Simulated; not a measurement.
# C4H8O2SSi at 2 levels of theory: results, times and hardware

C4H8O2SSi (SMILES O=C1COC(S[SiH3])C1) has 16 atoms, and is taken here as neutral and with spin multiplicity 1. A run at the r²SCAN-D4/def2-SVP level (160 basis functions) took 2.6 s, on 4 threads of an Arm Neoverse V1.

Neighbour distances include: Si–S 2.16 Å, C–S 1.81 Å, C–O 1.20 to 1.42 Å, C–C 1.51 to 1.53 Å. Single points, computed with an electronic-structure code. Each one ran with 4 threads of an Arm Neoverse V1.

| Method | Basis | Energy (hartree) | Wall time | Notes |
| --- | --- | --- | --- | --- |
| r²SCAN-D4 | def2-SVP (160 functions) | −994.70162 | 2.6 s | no search from other starts |
| HF | STO-3G (56 functions) | −980.76840 | 0.28 s |  |

No cost ratio is given, since the runs differ in settings.

The r²SCAN-D4/def2-SVP run was launched with `dft run input.yaml --threads 4 --pin off --max-ram 7830MiB --events-out events.jsonl --progress --plain --runs-dir runs`.

Each time is the wall time of a single run on a shared host, where other jobs can slow it. The program was a development build of December 2026, and later builds may differ in speed. Unless noted, its times include a search for a lower state from other starts. Results belong to these settings; their convergence is not shown here.
